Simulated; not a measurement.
# The cost of calculations on HfTiO4

The system is a crystal of composition HfTiO4. A relaxation of cell and atoms at the r²SCAN+rVV10 level (6 atoms, 8×8×8 k mesh) needed 2.1 min, on 2 threads of an AMD EPYC 7R13 (Zen 3).

Starting cell: 6 atoms, space group I4, edges of 4.301 Å, angles of 113.1°, 113.1° and 102.5°, 10.10 Å³ per atom. Relaxation of cell and atoms, run with an electronic-structure code. Further output: fields on a grid. Settings: plane waves to 500 eV with PAW; an 8×8×8 k mesh; no spin polarisation. r²SCAN+rVV10 took 2.1 min on 2 threads of an AMD EPYC 7R13 (Zen 3). Result: relaxed volume 10.20 Å³/atom, gap 0.31 eV.

Starting cell: 12 atoms, space group P1, edges of 4.260, 4.288 and 8.560 Å, angles of 112.7°, 113.1° and 103.1°, 9.90 Å³ per atom. Relaxation of cell and atoms, computed with an electronic-structure code. Settings: plane waves to 420 eV with PAW; a 6×6×6 k mesh; no spin polarisation. PBEsol took 15 min on one NVIDIA H100 GPU and 2 threads of an AMD EPYC 7R13 (Zen 3). Result: relaxed volume 13.40 Å³/atom, gap 2.97 eV.

The r²SCAN+rVV10 run was launched with `dft run input.yaml --threads 2 --pin off --max-ram 20275MiB --backend cpu --events-out ev --progress --plain --runs-dir out`.

Times are wall-clock times, each measured once on a host shared with other jobs, which makes it rough. Other jobs may have used the GPU too. The times of the program are those of a development build of December 2026. Gaps are read on the k mesh, which can miss the band edges. The results hold for the settings shown, and need not be converged.
